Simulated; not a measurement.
# Ga3AsN2 at 3 levels of theory: results, times and hardware

The system is a crystal of composition Ga3AsN2. A run at the HSE06 level (6 atoms, 6×6×6 k mesh) took 7.4 min, on 4 threads of an AMD EPYC 7R43 (Zen 3). Every run below took under ten minutes.

Cell: 6 atoms, space group I-4m2, edges of 7.628 Å, angles of 153.6°, 153.6° and 37.6°, 14.55 Å³ per atom. Single points with forces, stress and bands on a path, run with an electronic-structure code. Settings: no spin polarisation. Each run used 4 threads of an AMD EPYC 7R43 (Zen 3).

| Method | Basis | k mesh | Gap (eV) | Pressure (GPa) | Largest force (eV/Å) | Wall time | Notes |
| --- | --- | --- | --- | --- | --- | --- | --- |
| PBE | PAW, 420 eV | 10×10×10 | none | 4.7 | 0.139 | 22 s | also fields on a grid |
| r²SCAN | PAW, 500 eV | 10×10×10 | none | 0.0 | 0.002 | 39 s | also fields on a grid |
| HSE06 | PAW, 420 eV | 6×6×6 | none | 0.2 | 0.073 | 7.4 min |  |

No ratio to PBE is drawn for r²SCAN or HSE06, since the runs differ in settings.

Starting cell: 6 atoms, space group I-4m2, edges of 7.778 Å, angles of 153.9°, 153.9° and 37.2°, 15.11 Å³ per atom. Relaxation of cell and atoms, computed with an electronic-structure code. Settings: plane waves to 500 eV with PAW; a 10×10×10 k mesh; no spin polarisation. r²SCAN took 1.8 min on 4 threads of an AMD EPYC 7R43 (Zen 3). Result: relaxed volume 14.55 Å³/atom, no gap.

The HSE06 run was launched with `dft run input.yaml --threads 4 --pin off --max-ram 6451MiB --backend cpu --events-out ev --progress --plain --runs-dir out`.

Times are wall-clock times, each measured once on a host shared with other jobs, which makes it rough. The times of the program are those of a development build of December 2026. The results hold for the settings shown, and need not be converged.
